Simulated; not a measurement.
How long does PBE0 take for Ge5S5?

Ge5S5 has 10 atoms, and is taken here as neutral and with spin multiplicity 1. A run at the PBE0-D4/def2-TZVP level (425 basis functions) needed 33 s, on 4 threads of an AMD EPYC 7B13 (Zen 3).

Neighbour distances: Ge–S 2.20 to 2.54 Å. Single points, computed with an electronic-structure code. Settings: def2-TZVP (425 functions); no search from other starts. Hardware for each run: 4 threads of an AMD EPYC 7B13 (Zen 3).

Method     Energy (hartree)  HOMO–LUMO gap (eV)  Wall time  Notes
PBE-D4     −12374.02640      0.72                11 s       started from an earlier run
r²SCAN-D4  −12376.20351      0.85                26 s       started from an earlier run
PBE0-D4    −12374.40801      2.13                33 s

No ratio to PBE-D4 is drawn for r²SCAN-D4 or PBE0-D4, because of different settings or a start from an earlier run.

The PBE0-D4 run was launched with:
    dft run in.yaml --threads 4 --pin off --events-out ev --progress --plain --max-ram 6963MiB

Each time is the wall time of a single run on a host shared with other jobs, which makes it rough. The program was a development build of December 2026, and later builds may differ in speed. Results belong to these settings; their convergence is not shown here.
